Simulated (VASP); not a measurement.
# How long does r²SCAN take for U?

The system is a crystal of composition U. A run at the r²SCAN level (2 atoms, 8×8×4 k mesh) took 8.6 min in VASP, with 1 MPI rank on an AMD EPYC 7R13 (Zen 3).

Cell: 2 atoms, space group P6_3/mmc, edges of 3.101, 3.101 and 5.064 Å, angles of 90°, 90° and 120°, 21.08 Å³ per atom. Single point with forces, stress and populations, run with VASP 6.6.1. Settings: plane waves to 510 eV with PAW (U); a 5×5×3 k mesh; spin-polarised. PBE took 86 s with 1 MPI rank on an AMD EPYC 7R13 (Zen 3). Result: no gap, pressure 2.7 GPa.

A busy host probably lengthened the run of PBE.

Another cell: 2 atoms, space group P6_3/mmc, edges of 3.485, 3.485 and 5.510 Å, angles of 90°, 90° and 120°, 28.98 Å³ per atom. Single point with forces, stress and fields on a grid, computed with VASP 6.6.1. Settings: plane waves to 800 eV with PAW (U); an 8×8×4 k mesh; no spin polarisation. r²SCAN took 8.6 min with 1 MPI rank on an AMD EPYC 7R13 (Zen 3). Result: no gap, pressure −19.0 GPa.

The time of r²SCAN includes a first step with PBE, which took 1.7 min.

Each step of the r²SCAN run was launched with `mpirun -np 1 vasp_std > vasp.out`.

Times are wall-clock times, each measured once on a shared host, where other jobs can slow it. The 5×5×3 mesh is coarse, and a denser one would cost more. Some runs may not have reached the lowest state. The results hold for the settings shown, and need not be converged.
